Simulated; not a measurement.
# C2H9SSi at 4 levels of theory: results, times and hardware

C2H9SSi (SMILES C[SiH2][SH+]C) has 13 atoms, and is taken here with a charge of +1 and with spin multiplicity 1. A run at the CCSD(T)/def2-SVP level (109 basis functions) finished in 13 s, on 1 thread of an Arm Neoverse V1. Every run below took under a minute.

Neighbour distances include: Si–S 2.31 Å, C–S 1.85 Å, Si–C 1.86 Å, S–H 1.35 Å. Single points, run with an electronic-structure code. Hardware for each run: 1 thread of an Arm Neoverse V1.
- PBE0 (def2-TZVPD, 244 functions; also forces): 18 s; energy −768.75780 hartree, HOMO–LUMO gap 8.61 eV
- MP2 (def2-TZVPP, 272 functions; 12 frozen orbitals): 11 s; energy −767.93005 hartree, correlation energy −0.65436 hartree
- CCSD(T) (def2-SVP, 109 functions; 12 frozen orbitals): 13 s; energy −767.54794 hartree, correlation energy −0.60788 hartree

No ratio to PBE0/def2-TZVPD is drawn for MP2/def2-TZVPP or CCSD(T)/def2-SVP, since the runs differ in settings.

Another geometry was used too. Neighbour distances include: Si–S 2.38 Å, C–S 1.82 Å, Si–C 1.88 Å, S–H 1.34 Å. Single point, run with an electronic-structure code. Settings: def2-SVP (109 functions); no search from other starts. r²SCAN-D4 took 3.9 s on 1 thread of an Arm Neoverse V1. Result: energy −768.67952 hartree.

The CCSD(T)/def2-SVP run was launched with `dft run input.yaml --threads 1 --pin off --max-ram 2610MiB --events-out events.jsonl --progress --plain --runs-dir runs`.

Times are wall-clock times, each measured once on a host shared with other jobs, which makes it rough. The times of the program are those of a development build of December 2026. Unless noted, its times include a search for a lower state from other starts. The results hold for the settings shown, and need not be converged.
